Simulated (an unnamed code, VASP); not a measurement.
# K2TeBr6: PBEsol and r²SCAN

The system is a crystal of composition K2TeBr6. A relaxation of cell and atoms at the r²SCAN+rVV10 level (9 atoms, 6×6×6 k mesh) finished in 1.8 min in the unnamed code, on 4 threads of an Arm Neoverse V1.

Starting cell: 9 atoms, space group P-3m1, edges of 7.480, 7.480 and 6.390 Å, angles of 90°, 90° and 120°, 34.41 Å³ per atom. Relaxation of cell and atoms, computed with the unnamed code. Settings: plane waves to 500 eV with PAW; a 6×6×6 k mesh; no spin polarisation. r²SCAN+rVV10 took 1.8 min on 4 threads of an Arm Neoverse V1. Result: relaxed volume 33.10 Å³/atom, gap 1.98 eV.

The cell is the same as at the start above. Single point with forces and stress, run with VASP 6.6.1. Settings: plane waves to 500 eV with PAW (Br, K_sv, Te); a 6×6×4 k mesh; no spin polarisation; PBEsol. Result: gap 1.84 eV, pressure 0.0 GPa, largest force 0.007 eV/Å.

The r²SCAN+rVV10 run was launched with `dft run input.yaml --threads 4 --pin off --max-ram 4608MiB --backend cpu --events-out ev --progress --plain --runs-dir out`.

Times are wall-clock times, each measured once on a shared host, where other jobs can slow it. The times of the unnamed code are those of a development build of December 2026. Gaps are read on the k mesh, which can miss the band edges. The results hold for the settings shown, and need not be converged.
